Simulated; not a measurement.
# C2H4GaO at 2 levels of theory: results, times and hardware

C2H4GaO (SMILES C=C[O][GaH]) has 8 atoms, and is taken here as neutral and with spin multiplicity 2. A run at the r²SCAN-D4/def2-SVP level (94 basis functions) took 5.7 s, on 2 threads of an Intel Xeon at 2.5 GHz (Skylake/Cascade Lake).

Neighbour distances include: Ga–O 1.79 Å, C–O 1.33 Å, C–C 1.33 Å, Ga–H 1.83 Å. Single points, run with an electronic-structure code. Settings: unrestricted. Each one ran with 2 threads of an Intel Xeon at 2.5 GHz (Skylake/Cascade Lake).

| Method | Basis | Energy (hartree) | Wall time | Notes |
| --- | --- | --- | --- | --- |
| r²SCAN-D4 | def2-SVP (94 functions) | −2078.17920 | 5.7 s | no search from other starts |
| HF | STO-3G (37 functions) | −2051.88477 | 14 s |  |

No ratio is drawn from the two times, since the runs differ in settings. ⟨S²⟩ of the unrestricted determinant reaches 0.98, against 0.75 for a pure spin state.

The r²SCAN-D4/def2-SVP run was launched with `dft run input.yaml --threads 2 --pin off --max-ram 4350MiB --events-out events.jsonl --progress --plain --runs-dir runs`.

Times are wall-clock times, each measured once on a shared host, where other jobs can slow it. The program was a development build of December 2026, and later builds may differ in speed. Unless noted, its times include a search for a lower state from other starts. Results belong to these settings; their convergence is not shown here.
